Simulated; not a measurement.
Zr7CoO15: results and run times by method

The system is a supercell of composition Zr7CoO15. A run at the r²SCAN level (23 atoms, 1×1×1 shifted k mesh) took 15 s, on 8 threads of an Arm Neoverse V2. Every run below took under a minute.

Cell: 23 atoms, edges of 7.358 Å, angles of 121°, 121° and 88.2°, 12.05 Å³ per atom. Single points with forces, run with an electronic-structure code. Settings: a 1×1×1 shifted k mesh; spin-polarised; total moment held. Each one ran with 8 threads of an Arm Neoverse V2.

Method  Basis                         Gap (eV)  Largest force (eV/Å)  Net moment (μB)  Wall time
LDA     PAW (an earlier set), 420 eV  0.33      –                     1.00             3.5 s
PBE     PAW (an earlier set), 550 eV  0.77      0.019                 1.00             6.4 s
r²SCAN  PAW (an earlier set), 500 eV  1.71      –                     1.00             15 s

No ratio to PBE is drawn for r²SCAN, since the runs differ in settings.

The r²SCAN run was launched with:
    dft run input.yaml --threads 8 --pin off --max-ram 18841MiB --backend cpu --events-out ev --progress --plain --runs-dir out

Each time is the wall time of a single run on a shared host, where other jobs can slow it. The program was a development build of December 2026, and later builds may differ in speed. With spin, its times can include a search for a lower state. Gaps lie between the cell's highest filled and lowest empty level on the k mesh. The 1×1×1 mesh is coarse, and a denser one would cost more. Some runs may not have reached the lowest state. Results belong to these settings; their convergence is not shown here.
